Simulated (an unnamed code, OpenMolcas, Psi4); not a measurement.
# The cost of calculations on InH2OF

InH2OF (SMILES [OH][InH][F]) has 5 atoms, and is taken here as neutral and with spin multiplicity 3, which need not be its ground state. A run at the CCSD(T)/def2-SVP level (64 basis functions) needed 68 s in the unnamed code, on 1 thread of an Intel Xeon Platinum 8259CL (Cascade Lake).

Neighbour distances: In–F 1.94 Å, In–O 1.97 Å, In–H 1.69 Å, O–H 0.96 Å. Single points, run with the unnamed code. Settings: def2-SVP (64 functions); unrestricted; core potential. Each run used 1 thread of an Intel Xeon Platinum 8259CL (Cascade Lake).

| Method | Energy (hartree) | Correlation energy (hartree) | Wall time | Notes |
| --- | --- | --- | --- | --- |
| PBE | −365.92621 | – | 16 s |  |
| revPBE | −366.09128 | – | 27 s |  |
| r²SCAN | −366.08459 | – | 48 s |  |
| HF | −364.37057 | – | 21 s |  |
| B3LYP | −366.15477 | – | 29 s |  |
| HSE06 | −365.89740 | – | 23 s |  |
| ωB97M-V | −365.95957 | – | 3.4 min |  |
| B2PLYP | −365.65573 | – | 31 s | 6 frozen orbitals |
| MP2 | −364.79234 | −0.42177 | 29 s | 6 frozen orbitals |
| RPA@PBE | −365.03246 | −0.77327 | 49 s | 6 frozen orbitals |
| CCSD(T) | −364.82822 | −0.45765 | 68 s | 6 frozen orbitals |

No ratio to PBE is drawn for the higher levels, because of different settings or searches for a lower state. MP2 gives 92 % of the correlation energy of CCSD(T).

The geometry is the same as above. Single points, run with Psi4 1.11. Settings: def2-SVP (64 functions); unrestricted; core potential. Hardware for each run: 1 thread of an Intel Xeon at 2.5 GHz (Skylake/Cascade Lake).

| Method | Energy (hartree) | Correlation energy (hartree) | Dipole (D) | Notes |
| --- | --- | --- | --- | --- |
| PBE | −365.92623 | – | 3.16 | also forces |
| PBE0 | −365.90542 | – | 3.78 | also forces |
| B2PLYP | −365.65793 | – | – | 6 frozen orbitals; density fitting for correlation |
| MP2 | −364.78125 | −0.42674 | – | 6 frozen orbitals |
| MP3 | −364.79530 | −0.44079 | – | 6 frozen orbitals |
| CCSD(T) | −364.82400 | −0.46948 | – | 6 frozen orbitals |

MP2 gives 91 % of the correlation energy of CCSD(T). The T1 diagnostic reaches 0.056, so coupled cluster is less dependable here than usual.

The geometry is the same as above. Single points, run with OpenMolcas 26.06. Settings: def2-SVP (64 functions); core potential. Each run used 1 thread of an AMD EPYC 7R43 (Zen 3).

| Method | Energy (hartree) | Dipole (D) | Notes |
| --- | --- | --- | --- |
| PBE | −365.92621 | 3.16 | unrestricted |
| r²SCAN | −366.07052 | 7.97 | unrestricted |
| HF | −364.35451 | 4.41 | unrestricted |
| B3LYP | −366.15477 | 3.63 | unrestricted |
| CCSD(T) | −364.82383 | – | 6 frozen orbitals; restricted open-shell |

The CCSD(T) (unnamed code) run was launched with `dft run molecule.yaml --threads 1 --pin off --max-ram 3480MiB --events-out events.jsonl --progress --plain --runs-dir runs`.

Each time is the wall time of a single run on a shared host, where other jobs can slow it. The unnamed code was a development build of December 2026, and later builds may differ in speed. Unless noted, its times include a search for a lower state from other starts. The results hold for the settings shown, and need not be converged.
